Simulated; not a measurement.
# C4H7FSi at 3 levels of theory: results, times and hardware

C4H7FSi (SMILES C#C[Si](C)(C)F) has 13 atoms, and is taken here as neutral and with spin multiplicity 1. A run at the CCSD(T)/def2-SVP level (123 basis functions) finished in 17 s, on 2 threads of an Intel Xeon Platinum 8259CL (Cascade Lake). Every run below took under a minute.

Neighbour distances: Si–F 1.64 Å, Si–C 1.84 to 1.86 Å, C–C 1.22 Å, C–H 1.08 to 1.10 Å. Single points, computed with an electronic-structure code. Hardware for each run: 2 threads of an Intel Xeon Platinum 8259CL (Cascade Lake).
- MP2 (def2-TZVPP, 295 functions; 10 frozen orbitals): 11 s; energy −545.10621 hartree, correlation energy −1.02285 hartree
- CCSD(T) (def2-SVP, 123 functions; 10 frozen orbitals): 17 s; energy −544.56668 hartree, correlation energy −0.89523 hartree

No cost ratio is given, since the runs differ in settings.

Another geometry was used too. Neighbour distances: Si–F 1.63 Å, Si–C 1.85 to 1.89 Å, C–C 1.20 Å, C–H 1.05 to 1.09 Å. Single point, computed with an electronic-structure code. Settings: def2-SVP (123 functions); no search from other starts. r²SCAN-D4 took 2.2 s on 2 threads of an Intel Xeon Platinum 8259CL (Cascade Lake). Result: energy −545.54922 hartree, HOMO–LUMO gap 6.48 eV.

The CCSD(T)/def2-SVP run was launched with `dft run input.yaml --threads 2 --pin off --max-ram 5220MiB --events-out events.jsonl --progress --plain --runs-dir runs`.

Each time is the wall time of a single run on a shared host, where other jobs can slow it. The times of the program are those of a development build of December 2026. Unless noted, its times include a search for a lower state from other starts. The results hold for the settings shown, and need not be converged.
